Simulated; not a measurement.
# Timings for CH4AlBSi: PBE, CCSD(T) and more

CH4AlBSi has 8 atoms, and is taken here as neutral and with spin multiplicity 1. A run at the CCSD(T)/def2-TZVPP level (202 basis functions) took 51 s, on 2 threads of an Arm Neoverse V1.

Neighbour distances include: Al–Si 2.75 Å, Si–C 1.68 Å, B–Si 1.97 Å, Al–C 1.78 Å. Single points, computed with an electronic-structure code. Settings: def2-TZVPP (202 functions). Hardware for each run: 2 threads of an Arm Neoverse V1.
- PBE-D4: 2.7 s; energy −596.81450 hartree
- r²SCAN-D4: 6.0 s; energy −597.09226 hartree
- B3LYP-D4: 3.6 s; energy −597.24656 hartree
- PBE0-D4: 3.7 s; energy −596.86553 hartree, HOMO–LUMO gap 5.22 eV
- ωB97M-V: 12 s; energy −597.11189 hartree
- CCSD(T) (12 frozen orbitals): 51 s; energy −596.14070 hartree, correlation energy −0.53050 hartree

At the same numerical settings on the same kind of machine, r²SCAN-D4 took about 2.2 times as long as PBE-D4, ωB97M-V about 4.4 times and CCSD(T) about 19 times.

The CCSD(T) run was launched with `dft run in.yaml --threads 2 --pin off --events-out ev --progress --plain --max-ram 4352MiB`.

Times are wall-clock times, each measured once on a host shared with other jobs, which makes it rough. The times of the program are those of a development build of December 2026. Unless noted, its times include a search for a lower state from other starts. The results hold for the settings shown, and need not be converged.
